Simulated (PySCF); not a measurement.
What ωB97X and PBE0 cost for C6H11F

C6H11F (SMILES CCC=C(F)CC) has 18 atoms, and is taken here as neutral and with spin multiplicity 1. An NMR calculation at the PBE0/pcSseg-1 level (174 basis functions) finished in 38 s in PySCF, on 1 thread of an Intel Xeon at 2.7 GHz.

Neighbour distances: C–F 1.36 Å, C–C 1.32 to 1.53 Å, C–H 1.08 to 1.09 Å. NMR calculation, run with PySCF 2.14.0 (with in-house routines). Settings: pcSseg-1 (174 functions); density fitting. PBE0 took 38 s on 1 thread of an Intel Xeon at 2.7 GHz. Result: mean C shielding 124.7 ppm, mean H shielding 29.87 ppm, HOMO–LUMO gap 7.63 eV.

The geometry is the same as above. Single point, run with PySCF 2.14.0 (with in-house routines). Settings: ma-def2-SVP (181 functions); density fitting; continuum solvent, benzonitrile. ωB97X-D3(BJ) took 24 s on 1 thread of an Intel Xeon at 2.7 GHz. Result: energy −335.00038 hartree, HOMO–LUMO gap 11.14 eV, dipole 2.05 D.

Each time is the wall time of a single run on a shared host, where other jobs can slow it. Results belong to these settings; their convergence is not shown here.
